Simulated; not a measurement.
# Timings for Ti2P2: PBE, PBE0 and more

Ti2P2 has 4 atoms, and is taken here with a charge of +1 and with spin multiplicity 2. A run at the PBE0-D4/def2-TZVP level (164 basis functions) took 16 s, on 4 threads of an Arm Neoverse V2.

Neighbour distances: Ti–Ti 2.44 Å, Ti–P 2.27 Å. Single points, run with an electronic-structure code. Settings: def2-TZVP (164 functions); unrestricted; no search from other starts. Hardware for each run: 4 threads of an Arm Neoverse V2.
- PBE-D4 (started from an earlier run): 3.6 s; energy −2380.67620 hartree
- r²SCAN-D4 (started from an earlier run): 10 s; energy −2381.28734 hartree
- PBE0-D4: 16 s; energy −2380.71381 hartree

No ratio to PBE-D4 is drawn for r²SCAN-D4 or PBE0-D4, because of different settings or a start from an earlier run.

The PBE0-D4 run was launched with `dft run in.yaml --threads 4 --pin off --events-out ev --progress --plain --max-ram 4787MiB`.

Times are wall-clock times, each measured once on a host shared with other jobs, which makes it rough. The program was a development build of December 2026, and later builds may differ in speed. The results hold for the settings shown, and need not be converged.
